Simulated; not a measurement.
Si3NH5F2: results and run times by method

Si3NH5F2 has 11 atoms, and is taken here as neutral and with spin multiplicity 1. A run at the RPA@PBE/def2-TZVPP level (289 basis functions) needed 17 s, on 4 threads of an Arm Neoverse V1. Every run below took under five minutes.

Neighbour distances: Si–F 1.60 to 1.61 Å, Si–N 1.72 to 1.75 Å, Si–H 1.48 to 1.51 Å. Single points, run with an electronic-structure code. Hardware for each run: 4 threads of an Arm Neoverse V1.

Method      Basis                       Energy (hartree)  Correlation energy (hartree)  HOMO–LUMO gap (eV)  Dipole (D)  Wall time  Notes
LDA         def2-TZVPP (289 functions)  −1120.97014       –                             1.63                –           2.2 s
BLYP-D4     def2-TZVPP (289 functions)  −1126.16510       –                             1.57                –           3.9 s
B97M-V      def2-TZVPP (289 functions)  −1125.86884       –                             1.70                –           15 s
r²SCAN-D4   def2-TZVPP (289 functions)  −1125.98446       –                             1.70                0.42        8.5 s      also forces
HSE06-D4    def2-TZVPP (289 functions)  −1125.51920       –                             2.06                –           6.5 s
PBE0-D4     def2-TZVPP (289 functions)  −1125.54886       –                             2.75                –           6.5 s
r²SCANh-D4  def2-TZVPP (289 functions)  −1125.96076       –                             2.14                –           9.5 s
PBE-QIDH    def2-TZVPP (289 functions)  −1125.25266       –                             –                   –           9.5 s      18 frozen orbitals
MP2         def2-QZVPP (531 functions)  −1124.48333       −1.19958                      –                   –           66 s       18 frozen orbitals
RPA@PBE     def2-TZVPP (289 functions)  −1124.92325       −1.76624                      –                   –           17 s       18 frozen orbitals

At the same numerical settings on the same kind of machine, PBE0-D4/def2-TZVPP took about 3.0 times as long as LDA/def2-TZVPP, PBE-QIDH/def2-TZVPP about 4.3 times and RPA@PBE/def2-TZVPP about 7.7 times. No ratio to LDA/def2-TZVPP is drawn for r²SCAN-D4/def2-TZVPP or MP2/def2-QZVPP, since the runs differ in settings.

The RPA@PBE/def2-TZVPP run was launched with:
    dft run in.yaml --threads 4 --pin off --events-out ev --progress --plain --max-ram 10444MiB

Each time is the wall time of a single run on a host shared with other jobs, which makes it rough. The times of the program are those of a development build of December 2026. Unless noted, its times include a search for a lower state from other starts. Results belong to these settings; their convergence is not shown here.
